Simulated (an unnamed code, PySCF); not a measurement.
# How long does ωB97X-D take for C3H10Si3?

C3H10Si3 (SMILES CC#C[SiH2][SiH2][SiH3]) has 16 atoms, and is taken here as neutral and with spin multiplicity 1. An NMR calculation at the ωB97X-D/pcSseg-1 level (173 basis functions) finished in 77 s in PySCF, on 1 thread of an Intel Xeon at 2.5 GHz.

Neighbour distances include: Si–Si 2.31 to 2.32 Å, Si–C 1.84 Å, C–C 1.21 to 1.45 Å, Si–H 1.46 to 1.48 Å. Single points, run with the unnamed code. Each run used 4 threads of an Arm Neoverse V1.

| Method | Basis | Energy (hartree) | Notes |
| --- | --- | --- | --- |
| r²SCAN-D4 | def2-SVP (146 functions) | −988.23365 | no search from other starts |
| HF | STO-3G (52 functions) | −974.82294 |  |

Another geometry was used too. Neighbour distances include: Si–Si 2.34 to 2.35 Å, Si–C 1.83 Å, C–C 1.22 to 1.45 Å, Si–H 1.49 to 1.50 Å. NMR calculation, run with PySCF 2.14.0 (with in-house routines). Settings: pcSseg-1 (173 functions); density fitting. ωB97X-D took 77 s on 1 thread of an Intel Xeon at 2.5 GHz. Result: mean C shielding 117.2 ppm, mean H shielding 28.20 ppm, HOMO–LUMO gap 10.70 eV.

The r²SCAN-D4/def2-SVP run was launched with `dft run input.yaml --threads 4 --pin off --max-ram 7830MiB --events-out events.jsonl --progress --plain --runs-dir runs`.

Each time is the wall time of a single run on a shared host, where other jobs can slow it. Results belong to these settings; their convergence is not shown here.
